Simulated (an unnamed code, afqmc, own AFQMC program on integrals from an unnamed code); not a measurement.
# Timings for LiAlH2: PBE, CCSD(T) and more

LiAlH2 has 4 atoms, and is taken here as neutral and with spin multiplicity 3, which need not be its ground state. A run at the CCSD(T)/def2-QZVPP level (165 basis functions) needed 40 s in the unnamed code, on 1 thread of an Arm Neoverse V2.

Neighbour distances: Li–Al 2.64 Å, Al–H 1.62 Å. Single points, run with the unnamed code.

| Method | Basis | Energy (hartree) | Correlation energy (hartree) | Dipole (D) | Wall time | Hardware | Notes |
| --- | --- | --- | --- | --- | --- | --- | --- |
| PBE | cc-pVDZ (42 functions) | −250.87913 | – | – | 2.5 s | 1 thread, Intel Xeon at 2.6 GHz | unrestricted |
| B97M-V | cc-pVDZ (42 functions) | −251.01187 | – | – | 16 s | 1 thread, Intel Xeon at 2.6 GHz | unrestricted |
| r²SCAN | cc-pVDZ (42 functions) | −251.01633 | – | 7.18 | 5.0 s | 1 thread, Intel Xeon at 2.6 GHz | unrestricted; also forces |
| HF | cc-pVDZ (42 functions) | −250.45253 | – | – | 1.9 s | 1 thread, Intel Xeon at 2.6 GHz | unrestricted |
| B3LYP | cc-pVDZ (42 functions) | −251.07415 | – | – | 4.4 s | 1 thread, Intel Xeon at 2.6 GHz | unrestricted |
| r²SCANh | cc-pVDZ (42 functions) | −251.01432 | – | – | 6.0 s | 1 thread, Intel Xeon at 2.6 GHz | unrestricted |
| ωB97M-V | cc-pVDZ (42 functions) | −250.99557 | – | 7.05 | 11 s | 1 thread, Intel Xeon at 2.6 GHz | unrestricted; also forces |
| B2PLYP | cc-pVDZ (42 functions) | −250.90026 | – | – | 3.1 s | 1 thread, Intel Xeon at 2.6 GHz | 6 frozen orbitals; unrestricted |
| MP2 | def2-mTZVP (36 functions) | −250.48370 | −0.04551 | – | 0.63 s | 1 thread, Intel Xeon at 2.6 GHz | 6 frozen orbitals; unrestricted |
| RPA@PBE | cc-pVDZ (42 functions) | −250.60892 | −0.17093 | – | 7.0 s | 1 thread, Intel Xeon at 2.6 GHz | 6 frozen orbitals; unrestricted |
| CCSD(T) | cc-pVDZ (42 functions) | −250.53962 | −0.08709 | – | 3.3 s | 1 thread, Intel Xeon at 2.6 GHz | 6 frozen orbitals; unrestricted; also forces |
| CCSD(T) | def2-QZVPP (165 functions) | −250.57433 | −0.10493 | – | 40 s | 1 thread, Arm Neoverse V2 | 6 frozen orbitals; unrestricted |
| CCSDT(Q) | cc-pVDZ (42 functions) | −250.54038 | −0.08785 | – | 10 s | 1 thread, Intel Xeon at 2.6 GHz | 6 frozen orbitals; unrestricted |
| CCSDTQ | 6-31G (26 functions) | −250.46020 | −0.05429 | – | 10 s | 1 thread, Arm Neoverse V2 | 6 frozen orbitals; unrestricted |
| full CI | cc-pVDZ (42 functions) | −250.54038 | – | – | 86 s | 1 thread, Intel Xeon at 2.6 GHz | 6 frozen orbitals; restricted open-shell |

No ratio to PBE/cc-pVDZ is drawn for the higher levels, because of different hardware or settings or searches for a lower state. CCSDT(Q)/cc-pVDZ lies 0.76 millihartree below CCSD(T)/cc-pVDZ.

The geometry is the same as above. Single point, computed with afqmc (an in-house AFQMC program). Settings: 6-31G (26 functions); unrestricted; 6 correlated electrons; integrals made beforehand. AFQMC/CISD (phaseless, with the CISD trial state; statistical error 0.07 millihartree) result: energy −250.45990 hartree.

The CCSD(T)/def2-QZVPP run was launched with `dft run in.yaml --threads 1 --pin off --events-out ev --progress --plain --max-ram 1843MiB`.

Each time is the wall time of a single run on a host shared with other jobs, which makes it rough. The unnamed code was a development build of December 2026, and later builds may differ in speed. Unless noted, its times include a search for a lower state from other starts. Results belong to these settings; their convergence is not shown here.
